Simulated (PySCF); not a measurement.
Timings for C6H9O3: BLYP, PBE0 and more

C6H9O3 (SMILES C=C(OCCC)C(=O)[O-]) has 18 atoms, and is taken here with a charge of −1 and with spin multiplicity 1. An NMR calculation at the PBE0/pcSseg-1 level (198 basis functions) took 31 s in PySCF, on 1 thread of an Arm Neoverse V2.

Neighbour distances: C–O 1.24 to 1.41 Å, C–C 1.33 to 1.56 Å, C–H 1.07 to 1.10 Å. NMR calculations, run with PySCF 2.14.0 (with in-house routines). Settings: density fitting. Each run used 1 thread of an Arm Neoverse V2.

Method     Basis                     Mean C shielding (ppm)  Mean H shielding (ppm)  HOMO–LUMO gap (eV)  Wall time  Notes
BLYP       MINI (54 functions)       152.5                   28.59                   3.31                5.3 s      continuum solvent, tetrahydrofuran
CAM-B3LYP  3-21G (99 functions)      128.6                   30.94                   8.94                15 s       also fields on a grid
PBE0       pcSseg-1 (198 functions)  97.0                    29.38                   5.66                31 s       also field gradients and fields on a grid

No ratio to BLYP/MINI is drawn for CAM-B3LYP/3-21G or PBE0/pcSseg-1, since the runs differ in settings.

Each time is the wall time of a single run on a host shared with other jobs, which makes it rough. The results hold for the settings shown, and need not be converged.
